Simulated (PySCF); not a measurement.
# The cost of calculations on C4H13AlN2

C4H13AlN2 (SMILES [NH3+][AlH2-][N]1CCCC1) has 20 atoms, and is taken here as neutral and with spin multiplicity 1. An NMR calculation at the PBE0/pcSseg-1 level (191 basis functions) needed 28 s in PySCF, on 1 thread of an Arm Neoverse V1. Every run below took under a minute.

Neighbour distances include: Al–N 1.80 to 2.05 Å, C–N 1.45 Å, C–C 1.54 Å, Al–H 1.56 Å. NMR calculations with field gradients, run with PySCF 2.14.0 (with in-house routines). Settings: density fitting. Each one ran with 1 thread of an Arm Neoverse V1.

| Method | Basis | Mean C shielding (ppm) | Mean H shielding (ppm) | HOMO–LUMO gap (eV) | Wall time |
| --- | --- | --- | --- | --- | --- |
| PBE0 | pcSseg-1 (191 functions) | 146.7 | 29.19 | 5.19 | 28 s |
| ωB97X | pcSseg-0 (93 functions) | 158.3 | 30.91 | 9.96 | 13 s |

No cost ratio is given, since the runs differ in settings.

Each time is the wall time of a single run on a host shared with other jobs, which makes it rough. The results hold for the settings shown, and need not be converged.
